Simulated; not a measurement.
Timings for Fe2Ni2As8: PBE and r²SCAN

The system is a slab of composition Fe2Ni2As8. A run at the r²SCAN level (12 atoms, 6×4×1 k mesh) needed 92 s, on 32 threads of an Arm Neoverse N1. Every run below took under five minutes.

Cell: 12 atoms, edges of 3.145, 5.080 and 25.418 Å, angles of 90°. Single points with forces, computed with an electronic-structure code. Settings: a 6×4×1 k mesh; spin-polarised. Each one ran with 32 threads of an Arm Neoverse N1.

Method  Basis        Gap (eV)  Largest force (eV/Å)  Net moment (μB)  Wall time
PBE     PAW, 420 eV  none      1.063                 1.76             17 s
r²SCAN  PAW, 500 eV  none      1.094                 3.85             92 s

No ratio is drawn from the two times, since the runs differ in settings. The forces show that the atoms are well away from equilibrium.

The r²SCAN run was launched with:
    dft run input.yaml --threads 32 --pin off --max-ram 65536MiB --backend cpu --events-out ev --progress --plain --runs-dir out

Each time is the wall time of a single run on a host that no other job shared. The times of the program are those of a development build of December 2026. With spin, its times can include a search for a lower state. Some runs may not have reached the lowest state. Results belong to these settings; their convergence is not shown here.
